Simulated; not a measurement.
# The cost of calculations on LiCoO2

LiCoO2 has 4 atoms, and is taken here with a charge of −1 and with spin multiplicity 2. A run at the PBE0-D4/def2-TZVPD level (145 basis functions) finished in 37 s, on 4 threads of an Arm Neoverse V2. Every run below took under a minute.

Neighbour distances: Co–O 1.60 Å, Li–Co 2.22 Å, Li–O 1.92 Å. Single points, run with an electronic-structure code. Settings: def2-TZVPD (145 functions); unrestricted. Each run used 4 threads of an Arm Neoverse V2.
- PBE-D4 (no search from other starts; started from an earlier run): 3.3 s; energy −1540.50770 hartree
- r²SCAN-D4 (no search from other starts; started from an earlier run): 30 s; energy −1540.79981 hartree
- PBE0-D4: 37 s; energy −1540.44479 hartree

No ratio to PBE-D4 is drawn for r²SCAN-D4 or PBE0-D4, because of different settings or a start from an earlier run. The highest filled level lies above zero in at least one run, where the extra charge is then held only by the finite basis. ⟨S²⟩ of the unrestricted determinant reaches 0.99, against 0.75 for a pure spin state.

The PBE0-D4 run was launched with `dft run in.yaml --threads 4 --pin off --events-out ev --progress --plain --max-ram 3916MiB`.

Each time is the wall time of a single run on a shared host, where other jobs can slow it. The program was a development build of December 2026, and later builds may differ in speed. Unless noted, its times include a search for a lower state from other starts. Results belong to these settings; their convergence is not shown here.
